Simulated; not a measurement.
Timings for NbB63N64: PBE, HSE06 and more

The system is a supercell of composition NbB63N64 with a charge of +2 per cell. A run at the HSE06 level (128 atoms, 1×1×1 shifted k mesh) took 17 s, on one NVIDIA H100 GPU and 4 threads of an AMD EPYC 7R13 (Zen 3), building on an earlier run.

Cell: 128 atoms, edges of 9.953, 9.953 and 12.991 Å, angles of 90°, 90° and 120°, 8.71 Å³ per atom. Single points with forces, computed with an electronic-structure code. Settings: a 1×1×1 shifted k mesh; no spin polarisation. Hardware for each run: one NVIDIA H100 GPU and 4 threads of an AMD EPYC 7R13 (Zen 3).

Method  Basis                         Gap (eV)  Largest force (eV/Å)  Wall time  Notes
PBE     PAW (an earlier set), 420 eV  1.15      0.025                 4.5 s      started from an earlier run
r²SCAN  PAW (an earlier set), 500 eV  1.39      0.513                 6.4 s
HSE06   PAW (an earlier set), 420 eV  2.15      1.200                 17 s       started from an earlier run; also populations and analysis of states

No ratio to PBE is drawn for r²SCAN or HSE06, since the runs differ in settings. The gap is 1.00 eV wider with HSE06 than with PBE.

Each time is the wall time of a single run on a shared host, where other jobs can slow it. Other jobs may have used the GPU too. The times of the program are those of a development build of December 2026. Gaps lie between the cell's highest filled and lowest empty level on the k mesh. The 1×1×1 mesh is coarse, and a denser one would cost more. The results hold for the settings shown, and need not be converged.
